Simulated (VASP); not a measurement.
Input of a VASP 6.6.1 run:

File POSCAR:

```
NaCl
1.0
    0.0000000000      2.6474363248      2.6474363248
    2.6474363248      0.0000000000      2.6474363248
    2.6474363248      2.6474363248      0.0000000000
  Na              Cl
     1     1
Direct
     0.0000000000000000    0.0000000000000000    0.0000000000000000
     0.5000000000000000    0.5000000000000000    0.5000000000000000
```

INCAR.step1

```
  PREC = Accurate
  ENCUT = 600
  EDIFF = 1E-8
  ISMEAR = 0
  SIGMA = 0.03
  LREAL = False
  LASPH = True
  NELM = 80
  ALGO = Normal
  ISIF = 3
  LWAVE = False
  LCHARG = False
  GGA = PS
  PSTRESS = 66.6
  IBRION = 2
  NSW = 40
  EDIFFG = -0.002
```

INCAR.step2

```
  PREC = Accurate
  ENCUT = 600
  EDIFF = 1E-8
  ISMEAR = 0
  SIGMA = 0.03
  LREAL = False
  LASPH = True
  NELM = 80
  ALGO = Normal
  ISIF = 3
  LWAVE = False
  LCHARG = False
  GGA = PS
  PSTRESS = 66.6
  IBRION = 6
  NFREE = 2
  POTIM = 0.015
  NSW = 1
```

File KPOINTS:

```
regular mesh
0
Gamma
  8 8 8
```

Potentials or basis: VASP PAW PBE potentials, release 64 (Na_pv, Cl).

The run is started by

```console
$ cat potpaw_PBE.64/Na_pv/POTCAR potpaw_PBE.64/Cl/POTCAR > POTCAR
$ cp INCAR.step1 INCAR
$ mpirun -np 1 vasp_std > vasp.out
$ cp CONTCAR POSCAR
$ cp INCAR.step2 INCAR
$ mpirun -np 1 vasp_std > vasp.out
```

Problem. Predict the elastic constants C11, C12, C44.

Solution. 123, 21, 12 GPa.

Problem. Predict the Voigt bulk modulus.

Solution. 55 GPa.

Problem. What does it give for the highest phonon frequency at Γ, LO-TO splitting left out?

Solution. 244 cm⁻¹.

The path:
```csv
step,energy change (eV),largest force (eV/Å),pressure (GPa),volume (Å³)
1,0.0000,0.0000,6.63,37.11
2,0.0007,0.0000,6.66,37.10
```

On the elastic constants: the cell is under a pressure of 6.7 GPa, the mean of the first three numbers on OUTCAR's first "in kB" line. With IBRION = 6, VASP's tables follow a convention in which the nine constants of the upper-left block (C11, C12, …, C33) lack the cell's pressure, while stability, moduli and sound speeds follow from the slopes of stress against strain, which include it. So 6.7 GPa was added to those nine, and the others, such as C44, are unchanged. That makes C11 123 GPa in place of 116, and the Voigt bulk modulus 55 GPa in place of 48.

Caveat: the PAW data sets were made with another functional, which shifts forces and pressure a little.

Run time: the PBEsol elastic-constant run behind this (2 atoms in its input) took 8.2 min of wall time on one MPI rank of Intel Xeon Platinum 8488C (Sapphire Rapids). The host was shared with other jobs, which can slow a run.
